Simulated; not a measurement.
# CoH2O at 7 levels of theory: results, times and hardware

CoH2O has 4 atoms, and is taken here with a charge of +1 and with spin multiplicity 3, which need not be its ground state. A run at the PBE0-D4/def2-SVP level (55 basis functions) took 11 s, on 2 threads of an Intel Xeon at 2.7 GHz. Every run below took under five minutes.

Neighbour distances: Co–O 1.98 Å, O–H 0.96 Å. Single points, run with an electronic-structure code. Settings: unrestricted. Hardware for each run: 2 threads of an Intel Xeon at 2.7 GHz.

| Method | Basis | Energy (hartree) | Wall time | Notes |
| --- | --- | --- | --- | --- |
| LDA | def2-TZVPP | −1455.83747 | 13 s |  |
| PBE-D4 | def2-TZVPP | −1458.64925 | 23 s |  |
| r²SCAN-D4 | def2-TZVPP | −1458.91628 | 15 s |  |
| B3LYP-D4 | def2-TZVPP | −1459.01902 | 15 s |  |
| PBE0-D4 | def2-SVP (55 functions) | −1458.36316 | 11 s |  |
| ωB97M-V | def2-TZVPP | −1458.87429 | 60 s |  |
| B2PLYP | def2-TZVPP | −1458.75361 | 60 s | 6 frozen orbitals |

No ratio to PBE-D4/def2-TZVPP is drawn for the higher levels, because of different settings or searches for a lower state.

The PBE0-D4/def2-SVP run was launched with `dft run input.yaml --threads 2 --pin off --max-ram 5120MiB --backend cpu --events-out ev --progress --plain --runs-dir out`.

Times are wall-clock times, each measured once on a shared host, where other jobs can slow it. The program was a development build of December 2026, and later builds may differ in speed. Unless noted, its times include a search for a lower state from other starts. The results hold for the settings shown, and need not be converged.
